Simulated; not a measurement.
# The cost of calculations on Sn4Se4

Sn4Se4 has 8 atoms, and is taken here as neutral and with spin multiplicity 3, which need not be its ground state. A run at the MP2/def2-SVP level (232 basis functions) took 71 s, on 4 threads of an Arm Neoverse V1, building on an earlier run. Every run below took under five minutes.

Neighbour distances: Sn–Se 2.69 to 2.94 Å. Single points, computed with an electronic-structure code. Settings: def2-SVP (232 functions); unrestricted; no search from other starts; core potential; started from an earlier run. Hardware for each run: 4 threads of an Arm Neoverse V1.
- LDA: 8.5 s; energy −10447.63137 hartree
- PBE-D4: 16 s; energy −10461.20558 hartree
- r²SCAN-D4: 38 s; energy −10462.90884 hartree
- HF: 61 s; energy −10451.85621 hartree
- PBE0-D4: 43 s; energy −10461.51284 hartree
- MP2 (52 frozen orbitals): 71 s; energy −10453.20417 hartree, correlation energy −1.34795 hartree

No ratio to PBE-D4 is drawn for r²SCAN-D4, PBE0-D4 or MP2, because of a start from an earlier run.

The MP2 run was launched with `dft run in.yaml --threads 4 --pin off --events-out ev --progress --plain --max-ram 6963MiB`.

Each time is the wall time of a single run on a shared host, where other jobs can slow it. The program was a development build of December 2026, and later builds may differ in speed. The results hold for the settings shown, and need not be converged.
